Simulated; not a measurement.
How long does CCSD(T) take for GaH2SOBr?

GaH2SOBr (SMILES [OH][Ga]([SH])[Br]) has 6 atoms, and is taken here as neutral and with spin multiplicity 1. A run at the CCSD(T)/def2-TZVPP level (197 basis functions) finished in 64 s, on 4 threads of an Intel Xeon Platinum 8175M (Skylake). Every run below took under five minutes.

Neighbour distances include: Ga–Br 2.27 Å, Ga–S 2.19 Å, Ga–O 1.77 Å, S–H 1.34 Å. Single points, run with an electronic-structure code. Each one ran with 4 threads of an Intel Xeon Platinum 8175M (Skylake).

Method      Basis                       Energy (hartree)  Correlation energy (hartree)  HOMO–LUMO gap (eV)  Dipole (D)  Wall time  Notes
LDA         def2-TZVPP (197 functions)  −4965.31168       –                             4.50                –           1.1 s
revPBE-D4   def2-TZVPP (197 functions)  −4973.36037       –                             4.71                –           1.5 s
B97M-V      def2-TZVPP (197 functions)  −4972.85054       –                             5.25                –           6.5 s
r²SCAN-D4   def2-TZVPP (197 functions)  −4973.72399       –                             5.26                2.69        3.8 s      also forces
HSE06-D4    def2-TZVPP (197 functions)  −4973.03811       –                             6.06                –           3.3 s
PBE0-D4     def2-TZVPP (197 functions)  −4973.04476       –                             6.83                –           2.9 s
r²SCANh-D4  def2-TZVPP (197 functions)  −4973.70585       –                             6.04                –           4.2 s
B2PLYP      def2-TZVPP (197 functions)  −4972.88891       –                             –                   –           4.5 s      24 frozen orbitals
MP2         def2-QZVPP (365 functions)  −4971.02766       −1.51227                      –                   –           16 s       24 frozen orbitals
RPA@PBE     def2-TZVPP (197 functions)  −4970.73306       −1.39440                      –                   –           3.3 s      24 frozen orbitals
CCSD(T)     def2-TZVPP (197 functions)  −4970.37543       −0.96423                      –                   –           64 s       24 frozen orbitals

On like hardware and at like settings, B2PLYP/def2-TZVPP took about 4.1 times as long as LDA/def2-TZVPP, RPA@PBE/def2-TZVPP about 3.0 times and CCSD(T)/def2-TZVPP about 58 times. No ratio to LDA/def2-TZVPP is drawn for r²SCAN-D4/def2-TZVPP or MP2/def2-QZVPP, since the runs differ in settings.

The CCSD(T)/def2-TZVPP run was launched with:
    dft run in.yaml --threads 4 --pin off --events-out ev --progress --plain --max-ram 10444MiB

Each time is the wall time of a single run on a host shared with other jobs, which makes it rough. The program was a development build of December 2026, and later builds may differ in speed. Unless noted, its times include a search for a lower state from other starts. The results hold for the settings shown, and need not be converged.
